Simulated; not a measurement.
# C3H11BGe: results and run times by method

C3H11BGe (SMILES BC[CH](C)[GeH3]) has 16 atoms, and is taken here as neutral and with spin multiplicity 1. A run at the CCSD(T)/def2-SVP level (143 basis functions) finished in 15 s, on 2 threads of an Intel Xeon 6975P-C (Granite Rapids). Every run below took under a minute.

Neighbour distances include: Ge–C 1.98 Å, C–C 1.53 to 1.54 Å, B–C 1.56 Å, Ge–H 1.54 to 1.55 Å. Single points, computed with an electronic-structure code. Hardware for each run: 2 threads of an Intel Xeon 6975P-C (Granite Rapids).

| Method | Basis | Energy (hartree) | Correlation energy (hartree) | Wall time | Notes |
| --- | --- | --- | --- | --- | --- |
| MP2 | def2-TZVPP (326 functions) | −2220.97800 | −0.89999 | 8.1 s | 13 frozen orbitals |
| CCSD(T) | def2-SVP (143 functions) | −2220.50790 | −0.84777 | 15 s | 13 frozen orbitals |

No cost ratio is given, since the runs differ in settings.

Another geometry was used too. Neighbour distances include: Ge–C 1.99 Å, C–C 1.52 to 1.53 Å, B–C 1.57 Å, Ge–H 1.50 Å. Single point, run with an electronic-structure code. Settings: def2-SVP (143 functions); no search from other starts. r²SCAN-D4 took 1.6 s on 2 threads of an Intel Xeon 6975P-C (Granite Rapids). Result: energy −2222.27832 hartree, HOMO–LUMO gap 4.81 eV.

The CCSD(T)/def2-SVP run was launched with `dft run input.yaml --threads 2 --pin off --max-ram 5220MiB --events-out events.jsonl --progress --plain --runs-dir runs`.

Each time is the wall time of a single run on a host shared with other jobs, which makes it rough. The program was a development build of December 2026, and later builds may differ in speed. Unless noted, its times include a search for a lower state from other starts. The results hold for the settings shown, and need not be converged.
